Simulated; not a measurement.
# The cost of calculations on AlNH2O

AlNH2O has 5 atoms, and is taken here as neutral and with spin multiplicity 1. A run at the CCSD(T)/def2-TZVPP level (132 basis functions) finished in 17 s, on 1 thread of an Arm Neoverse V1. Every run below took under a minute.

Neighbour distances: Al–O 1.61 Å, Al–N 1.76 Å, N–H 1.02 Å. Single points, computed with an electronic-structure code. Settings: def2-TZVPP (132 functions). Each one ran with 1 thread of an Arm Neoverse V1.

| Method | Energy (hartree) | Correlation energy (hartree) | Wall time | Notes |
| --- | --- | --- | --- | --- |
| PBE | −373.42046 | – | 1.9 s |  |
| SVWN5 | −371.67032 | – | 1.1 s |  |
| r²SCAN | −373.60284 | – | 3.9 s |  |
| HF | −372.46574 | – | 1.1 s |  |
| B3LYP | −373.72126 | – | 2.4 s |  |
| PBE0-D4 | −373.43444 | – | 2.2 s |  |
| ωB97M-V | −373.63996 | – | 9.0 s |  |
| MP2 | −373.00481 | −0.53907 | 1.8 s | 7 frozen orbitals |
| CCSD(T) | −373.02858 | −0.56284 | 17 s | 7 frozen orbitals |

On like hardware and at like settings, r²SCAN took about 3.5 times as long as SVWN5, ωB97M-V about 8.0 times and MP2 about 1.6 times. No ratio to SVWN5 is drawn for PBE0-D4 or CCSD(T), since the runs differ in settings. MP2 gives 96 % of the correlation energy of CCSD(T).

The CCSD(T) run was launched with `dft run job.yaml --threads 1 --pin off --max-ram 3480MiB --events-out events.jsonl --progress --plain --runs-dir runs`.

Each time is the wall time of a single run on a host shared with other jobs, which makes it rough. The times of the program are those of a development build of December 2026. Unless noted, its times include a search for a lower state from other starts. Results belong to these settings; their convergence is not shown here.
